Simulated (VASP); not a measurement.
# The cost of calculations on Zr3WSe2

The system is an interface cell of composition Zr3WSe2. A run at the r²SCAN level (6 atoms, 12×12×1 k mesh) needed 17 min in VASP, with 1 MPI rank on an Intel Xeon.

Cell: 6 atoms, edges of 3.270, 3.270 and 25.666 Å, angles of 90°, 90° and 120°. Single point with forces and stress, run with VASP 6.6.1. Settings: plane waves to 400 eV with PAW (Se, W_sv, Zr_sv); an 8×8×1 k mesh; no spin polarisation. PBEsol took 4.0 min with 1 MPI rank on an Intel Xeon Platinum 8481C (Sapphire Rapids). Result: no gap, largest force 0.041 eV/Å.

Another structure of this composition: 6 atoms, edges of 3.314, 3.314 and 25.443 Å, angles of 90°, 90° and 120°. Single point with forces and stress, computed with VASP 6.6.1. Settings: plane waves to 440 eV with PAW (Se, W_sv, Zr_sv); a 12×12×1 k mesh; no spin polarisation. r²SCAN took 17 min with 1 MPI rank on an Intel Xeon. Result: no gap, largest force 0.048 eV/Å.

The time of r²SCAN includes a first step with PBE, which took 3.9 min.

Each step of the r²SCAN run was launched with `mpirun -np 1 vasp_std > vasp.out`.

Each time is the wall time of a single run on a host shared with other jobs, which makes it rough. The results hold for the settings shown, and need not be converged.
